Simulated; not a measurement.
# What HF and r²SCAN cost for CH6Al2

CH6Al2 (SMILES [CH3][Al+][AlH3-]) has 9 atoms, and is taken here as neutral and with spin multiplicity 1. A run at the r²SCAN-D4/def2-SVP level (80 basis functions) finished in 3.6 s, on 1 thread of an AMD EPYC (Zen 3). Every run below took under ten seconds.

Neighbour distances: Al–Al 2.55 Å, Al–C 2.00 Å, Al–H 1.59 Å, C–H 1.10 Å. Single points, computed with an electronic-structure code. Each run used 1 thread of an AMD EPYC (Zen 3).
- r²SCAN-D4 (def2-SVP, 80 functions; no search from other starts): 3.6 s; energy −526.25055 hartree
- HF (STO-3G, 29 functions): 0.20 s; energy −518.87259 hartree

No cost ratio is given, since the runs differ in settings.

The r²SCAN-D4/def2-SVP run was launched with `dft run input.yaml --threads 1 --pin off --max-ram 2610MiB --events-out events.jsonl --progress --plain --runs-dir runs`.

Times are wall-clock times, each measured once on a shared host, where other jobs can slow it. The program was a development build of December 2026, and later builds may differ in speed. Unless noted, its times include a search for a lower state from other starts. Results belong to these settings; their convergence is not shown here.
